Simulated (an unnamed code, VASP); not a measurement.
# Timings for K9Zn8F24: HSE06 and more

The system is a supercell of composition K9Zn8F24 with a charge of +1 per cell. A run at the HSE06 level (41 atoms, 1×1×1 shifted k mesh) needed 81 s in the unnamed code, on 7 threads of an Arm Neoverse V2.

Cell: 41 atoms, edges of 8.105 Å, angles of 90°, 12.98 Å³ per atom. Single points with forces, populations and analysis of states, computed with the unnamed code. Settings: a 1×1×1 shifted k mesh; no spin polarisation; symmetry off. Each run used 7 threads of an Arm Neoverse V2.

| Method | Basis | Gap (eV) | Largest force (eV/Å) | Wall time |
| --- | --- | --- | --- | --- |
| r²SCAN | PAW, 500 eV | 5.56 | 0.095 | 16 s |
| HSE06 | PAW, 420 eV | 7.30 | 0.098 | 81 s |

No ratio is drawn from the two times, since the runs differ in settings.

The cell is the same as above. Single point with forces and stress, computed with VASP 6.6.1. Settings: plane waves to 520 eV with PAW (F, K_sv, Zn); a 1×1×1 shifted k mesh; no spin polarisation; symmetry off. PBEsol result: largest force 0.108 eV/Å.

The HSE06 run was launched with `dft run in.yaml --threads 7 --pin off --max-ram 13300MiB --runs-dir r --events-out ev --progress --plain`.

Times are wall-clock times, each measured once on a shared host, where other jobs can slow it. The unnamed code was a development build of December 2026, and later builds may differ in speed. Gaps lie between the cell's highest filled and lowest empty level on the k mesh. The 1×1×1 mesh is coarse, and a denser one would cost more. The results hold for the settings shown, and need not be converged.
